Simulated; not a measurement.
# What HF and r²SCAN cost for SnSi2O

SnSi2O (SMILES O=[Si]=[Si]=[Sn]) has 4 atoms, and is taken here as neutral and with spin multiplicity 1. A run at the r²SCAN-D4/def2-SVP level (76 basis functions) took 3.3 s, on 1 thread of an Arm Neoverse V2. Every run below took under ten seconds.

Neighbour distances: Sn–Si 2.33 Å, Si–Si 2.19 Å, Si–O 1.51 Å. Single points, run with an electronic-structure code. Hardware for each run: 1 thread of an Arm Neoverse V2.

| Method | Basis | Energy (hartree) | HOMO–LUMO gap (eV) | Wall time | Notes |
| --- | --- | --- | --- | --- | --- |
| r²SCAN-D4 | def2-SVP (76 functions) | −868.20427 | 1.85 | 3.3 s | no search from other starts; core potential |
| HF | STO-3G (50 functions) | −6608.07811 | – | 2.7 s |  |

No cost ratio is given, since the runs differ in settings.

The r²SCAN-D4/def2-SVP run was launched with `dft run input.yaml --threads 1 --pin off --max-ram 2610MiB --events-out events.jsonl --progress --plain --runs-dir runs`.

Times are wall-clock times, each measured once on a host shared with other jobs, which makes it rough. The times of the program are those of a development build of December 2026. Unless noted, its times include a search for a lower state from other starts. The results hold for the settings shown, and need not be converged.
